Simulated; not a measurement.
# CH4OSn at 4 levels of theory: results, times and hardware

CH4OSn (SMILES [CH2]=[Sn][OH2+]) has 7 atoms, and is taken here with a charge of +1 and with spin multiplicity 2. A run at the CCSD(T)/def2-SVP level (74 basis functions) needed 19 s, on 1 thread of an Arm Neoverse V2. Every run below took under a minute.

Neighbour distances: Sn–O 2.29 Å, Sn–C 2.14 Å, O–H 0.97 Å, C–H 1.10 Å. Single points, computed with an electronic-structure code. Settings: unrestricted; core potential. Each one ran with 1 thread of an Arm Neoverse V2.

| Method | Basis | Energy (hartree) | Correlation energy (hartree) | Wall time | Notes |
| --- | --- | --- | --- | --- | --- |
| PBE0 | def2-TZVPD (169 functions) | −329.66290 | – | 11 s | also forces |
| MP2 | def2-TZVPP (168 functions) | −328.89258 | −0.68527 | 9.3 s | 6 frozen orbitals |
| CCSD(T) | def2-SVP (74 functions) | −328.49855 | −0.43788 | 19 s | 6 frozen orbitals |

No ratio to PBE0/def2-TZVPD is drawn for MP2/def2-TZVPP or CCSD(T)/def2-SVP, since the runs differ in settings.

Another geometry was used too. Neighbour distances: Sn–O 2.43 Å, Sn–C 2.19 Å, O–H 0.97 Å, C–H 1.10 Å. Single point, computed with an electronic-structure code. Settings: def2-SVP (74 functions); unrestricted; no search from other starts; core potential. r²SCAN-D4 took 3.6 s on 1 thread of an Arm Neoverse V2. Result: energy −329.65700 hartree.

The CCSD(T)/def2-SVP run was launched with `dft run input.yaml --threads 1 --pin off --max-ram 2610MiB --events-out events.jsonl --progress --plain --runs-dir runs`.

Times are wall-clock times, each measured once on a shared host, where other jobs can slow it. The times of the program are those of a development build of December 2026. Unless noted, its times include a search for a lower state from other starts. Results belong to these settings; their convergence is not shown here.
